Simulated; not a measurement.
# What HF and r²SCAN cost for C5H11B

C5H11B (SMILES CBC1CC1C) has 17 atoms, and is taken here as neutral and with spin multiplicity 1. A run at the r²SCAN-D4/def2-SVP level (139 basis functions) needed 1.4 s, on 4 threads of an Arm Neoverse V2. Every run below took under ten seconds.

Neighbour distances: C–C 1.48 to 1.53 Å, B–C 1.54 to 1.57 Å, C–H 1.08 to 1.09 Å, B–H 1.18 Å. Single points, computed with an electronic-structure code. Each one ran with 4 threads of an Arm Neoverse V2.

| Method | Basis | Energy (hartree) | Wall time | Notes |
| --- | --- | --- | --- | --- |
| r²SCAN-D4 | def2-SVP (139 functions) | −221.66946 | 1.4 s | no search from other starts |
| HF | STO-3G (41 functions) | −217.79411 | 0.12 s |  |

No ratio is drawn from the two times, since the runs differ in settings.

The r²SCAN-D4/def2-SVP run was launched with `dft run input.yaml --threads 4 --pin off --max-ram 7830MiB --events-out events.jsonl --progress --plain --runs-dir runs`.

Times are wall-clock times, each measured once on a host shared with other jobs, which makes it rough. The program was a development build of December 2026, and later builds may differ in speed. Unless noted, its times include a search for a lower state from other starts. The results hold for the settings shown, and need not be converged.
